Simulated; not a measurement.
What LDA and CCSD(T) cost for C3H5NO

C3H5NO (SMILES NC=C1CO1) has 10 atoms, and is taken here as neutral and with spin multiplicity 1. A run at the CCSD(T)/def2-TZVPP level (225 basis functions) finished in 2.9 min, on 2 threads of an Arm Neoverse V1. Every run below took under five minutes.

Neighbour distances include: C–O 1.37 to 1.46 Å, C–N 1.40 Å, C–C 1.32 to 1.42 Å, N–H 1.01 Å. Single points, run with an electronic-structure code. Each one ran with 2 threads of an Arm Neoverse V1.

Method     Basis                       Energy (hartree)  Correlation energy (hartree)  HOMO–LUMO gap (eV)  Dipole (D)  Wall time  Notes
LDA        def2-TZVPP (225 functions)  −245.25949        –                             4.71                –           1.6 s
revPBE-D4  def2-TZVPP (225 functions)  −247.27369        –                             4.67                –           2.8 s
B97M-V     def2-TZVPP (225 functions)  −247.28947        –                             5.21                –           12 s
r²SCAN-D4  def2-TZVPP (225 functions)  −247.18251        –                             5.33                1.47        6.5 s      also forces
BHLYP-D4   def2-TZVPP (225 functions)  −247.17498        –                             8.55                –           3.8 s
HSE06-D4   def2-TZVPP (225 functions)  −247.02710        –                             6.02                –           4.0 s
PBE0-D4    def2-TZVPP (225 functions)  −247.04021        –                             6.79                –           3.7 s
B2PLYP     def2-TZVPP (225 functions)  −247.11932        –                             –                   –           7.5 s      5 frozen orbitals
MP2        def2-QZVPP (435 functions)  −246.83261        −0.98933                      –                   –           30 s       5 frozen orbitals
RPA@PBE    def2-TZVPP (225 functions)  −247.23766        −1.45932                      –                   –           7.0 s      5 frozen orbitals
CCSD(T)    def2-TZVPP (225 functions)  −246.82189        −0.99014                      –                   –           2.9 min    5 frozen orbitals

At the same numerical settings on the same kind of machine, B2PLYP/def2-TZVPP took about 4.6 times as long as LDA/def2-TZVPP, RPA@PBE/def2-TZVPP about 4.2 times and CCSD(T)/def2-TZVPP about 110 times. No ratio to LDA/def2-TZVPP is drawn for r²SCAN-D4/def2-TZVPP or MP2/def2-QZVPP, since the runs differ in settings.

The CCSD(T)/def2-TZVPP run was launched with:
    dft run in.yaml --threads 2 --pin off --events-out ev --progress --plain --max-ram 4352MiB

Times are wall-clock times, each measured once on a host shared with other jobs, which makes it rough. The program was a development build of December 2026, and later builds may differ in speed. Unless noted, its times include a search for a lower state from other starts. Results belong to these settings; their convergence is not shown here.
